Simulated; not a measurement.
Timings for InSiH4OF: BLYP, CCSD(T) and more

InSiH4OF (SMILES O[SiH2][InH][F]) has 8 atoms, and is taken here as neutral and with spin multiplicity 1. A run at the CCSD(T)/def2-TZVPP level (210 basis functions) needed 50 s, on 4 threads of an Intel Xeon Platinum 8488C (Sapphire Rapids). Every run below took under a minute.

Neighbour distances include: In–Si 2.56 Å, In–F 2.02 Å, Si–O 1.64 Å, In–H 1.71 Å. Single points, computed with an electronic-structure code. Settings: core potential. Hardware for each run: 4 threads of an Intel Xeon Platinum 8488C (Sapphire Rapids).

Method      Basis                       Energy (hartree)  Correlation energy (hartree)  HOMO–LUMO gap (eV)  Dipole (D)  Wall time  Notes
BLYP-D4     def2-TZVPP (210 functions)  −657.20565        –                             3.69                –           1.3 s
revPBE-D4   def2-TZVPP (210 functions)  −657.20442        –                             3.82                –           1.1 s
B97M-V      def2-TZVPP (210 functions)  −657.13029        –                             4.03                –           3.9 s
r²SCAN-D4   def2-TZVPP (210 functions)  −657.22988        –                             4.22                3.29        2.4 s      also forces
HSE06-D4    def2-TZVPP (210 functions)  −656.94794        –                             4.81                –           1.9 s
PBE0-D4     def2-TZVPP (210 functions)  −656.96385        –                             5.55                –           1.7 s
r²SCANh-D4  def2-TZVPP (210 functions)  −657.20303        –                             4.87                –           2.5 s
B2PLYP      def2-TZVPP (210 functions)  −656.82360        –                             –                   –           3.1 s      11 frozen orbitals
MP2         def2-QZVPP (386 functions)  −656.10339        −1.15238                      –                   –           9.0 s      11 frozen orbitals
RPA@PBE     def2-TZVPP (210 functions)  −656.26322        −1.40265                      –                   –           4.3 s      11 frozen orbitals
CCSD(T)     def2-TZVPP (210 functions)  −655.88642        −0.95476                      –                   –           50 s       11 frozen orbitals

With matching settings and hardware, B2PLYP/def2-TZVPP took about 2.4 times as long as BLYP-D4/def2-TZVPP, RPA@PBE/def2-TZVPP about 3.3 times and CCSD(T)/def2-TZVPP about 38 times. No ratio to BLYP-D4/def2-TZVPP is drawn for r²SCAN-D4/def2-TZVPP or MP2/def2-QZVPP, since the runs differ in settings.

The CCSD(T)/def2-TZVPP run was launched with:
    dft run in.yaml --threads 4 --pin off --events-out ev --progress --plain --max-ram 10444MiB

Each time is the wall time of a single run on a host shared with other jobs, which makes it rough. The program was a development build of December 2026, and later builds may differ in speed. Unless noted, its times include a search for a lower state from other starts. Results belong to these settings; their convergence is not shown here.
